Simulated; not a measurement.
What PBE and CCSD(T) cost for CH4F2O2Si

CH4F2O2Si (SMILES OC(F)O[SiH2]F) has 10 atoms, and is taken here as neutral and with spin multiplicity 1. A run at the CCSD(T)/def2-TZVPP level (253 basis functions) needed 2.6 min, on 4 threads of an Intel Xeon Platinum 8488C (Sapphire Rapids). Every run below took under five minutes.

Neighbour distances include: Si–F 1.59 Å, Si–O 1.64 Å, C–F 1.38 Å, C–O 1.35 to 1.38 Å. Single points, computed with an electronic-structure code. Each run used 4 threads of an Intel Xeon Platinum 8488C (Sapphire Rapids).

Method     Basis                       Energy (hartree)  Correlation energy (hartree)  HOMO–LUMO gap (eV)  Dipole (D)  Wall time  Notes
PBE-D4     def2-TZVPP (253 functions)  −679.89446        –                             7.27                1.56        1.9 s      also forces
r²SCAN-D4  def2-TZVPP (253 functions)  −680.23883        –                             8.19                1.59        3.1 s      also forces
B3LYP-D4   def2-TZVPP (253 functions)  −680.47220        –                             9.36                1.63        3.3 s      also forces
PBE0-D4    def2-TZVPP (253 functions)  −679.92514        –                             9.84                –           2.2 s
ωB97X-V    def2-TZVPP (253 functions)  −680.26555        –                             14.34               –           4.6 s
B2PLYP     def2-TZVPP (253 functions)  −680.08735        –                             –                   –           4.5 s      10 frozen orbitals
MP2        def2-QZVPP (475 functions)  −679.43268        −1.35994                      –                   –           21 s       10 frozen orbitals
CCSD(T)    def2-TZVPP (253 functions)  −679.36131        −1.31615                      –                   –           2.6 min    10 frozen orbitals

At the same numerical settings on the same kind of machine, r²SCAN-D4/def2-TZVPP took about 1.7 times as long as PBE-D4/def2-TZVPP, and B3LYP-D4/def2-TZVPP about 1.8 times. No ratio to PBE-D4/def2-TZVPP is drawn for the other higher levels, since the runs differ in settings.

The CCSD(T)/def2-TZVPP run was launched with:
    dft run in.yaml --threads 4 --pin off --events-out ev --progress --plain --max-ram 10444MiB

Times are wall-clock times, each measured once on a shared host, where other jobs can slow it. The program was a development build of December 2026, and later builds may differ in speed. Unless noted, its times include a search for a lower state from other starts. Results belong to these settings; their convergence is not shown here.
